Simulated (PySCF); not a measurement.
# The cost of calculations on C9H18Ge

C9H18Ge (SMILES C=[C](C)[GeH]1[CH2]CC(CC)[CH2]1) has 28 atoms, and is taken here as neutral and with spin multiplicity 1. An NMR calculation at the PBE0/pcSseg-1 level (284 basis functions) took 5.6 min in PySCF, on 1 thread of an Intel Xeon at 2.5 GHz. Every run below took under ten minutes.

Neighbour distances: Ge–C 1.95 to 1.98 Å, C–C 1.34 to 1.54 Å, Ge–H 1.54 Å, C–H 1.09 to 1.11 Å. NMR calculations, run with PySCF 2.14.0 (with in-house routines). Settings: pcSseg-1 (284 functions); density fitting. Hardware for each run: 1 thread of an Intel Xeon at 2.5 GHz.

| Method | Mean C shielding (ppm) | Mean H shielding (ppm) | HOMO–LUMO gap (eV) | Wall time | Notes |
| --- | --- | --- | --- | --- | --- |
| B97-2 | 133.0 | 29.45 | 6.89 | 4.3 min |  |
| PBE0 | 133.0 | 29.33 | 7.18 | 5.6 min | also field gradients and fields on a grid |

No cost ratio is given, since the runs differ in settings.

Each time is the wall time of a single run on a shared host, where other jobs can slow it. The results hold for the settings shown, and need not be converged.
